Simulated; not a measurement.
# C5H8ClF: results and run times by method

C5H8ClF (SMILES CC1(F)CC1CCl) has 15 atoms, and is taken here as neutral and with spin multiplicity 1. A run at the r²SCAN-D4/def2-SVP level (142 basis functions) needed 1.9 s, on 4 threads of an Arm Neoverse V1. Every run below took under ten seconds.

Neighbour distances: C–Cl 1.79 Å, C–F 1.38 Å, C–C 1.49 to 1.51 Å, C–H 1.08 to 1.09 Å. Single points, run with an electronic-structure code. Each one ran with 4 threads of an Arm Neoverse V1.
- r²SCAN-D4 (def2-SVP, 142 functions; no search from other starts): 1.9 s; energy −754.80837 hartree
- HF (STO-3G, 47 functions): 0.18 s; energy −744.28377 hartree

No cost ratio is given, since the runs differ in settings.

The r²SCAN-D4/def2-SVP run was launched with `dft run input.yaml --threads 4 --pin off --max-ram 7830MiB --events-out events.jsonl --progress --plain --runs-dir runs`.

Each time is the wall time of a single run on a shared host, where other jobs can slow it. The program was a development build of December 2026, and later builds may differ in speed. Unless noted, its times include a search for a lower state from other starts. Results belong to these settings; their convergence is not shown here.
